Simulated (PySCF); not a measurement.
# Timings for C2H8FNSe: PBE0 and B3LYP

C2H8FNSe (SMILES CN.C[Se]F) has 13 atoms, and is taken here as neutral and with spin multiplicity 1. An NMR calculation at the B3LYP/pcSseg-1 level (149 basis functions) needed 30 s in PySCF, on 1 thread of an Intel Xeon Platinum 8259CL (Cascade Lake). Every run below took under a minute.

Neighbour distances include: Se–F 1.88 Å, C–Se 1.94 Å, C–N 1.46 Å, N–H 1.02 Å. No bond of normal length joins CH3FSe and CH5N, which come within 2.44 Å. NMR calculations, run with PySCF 2.14.0 (with in-house routines). Settings: pcSseg-1 (149 functions); density fitting. Each run used 1 thread of an Intel Xeon Platinum 8259CL (Cascade Lake).
- B3LYP: 30 s; mean C shielding 152.4 ppm, mean H shielding 29.42 ppm, HOMO–LUMO gap 5.18 eV
- PBE0 (also field gradients): 41 s; mean C shielding 158.6 ppm, mean H shielding 29.34 ppm, HOMO–LUMO gap 5.67 eV

No cost ratio is given, since the runs differ in settings.

Times are wall-clock times, each measured once on a shared host, where other jobs can slow it. The results hold for the settings shown, and need not be converged.
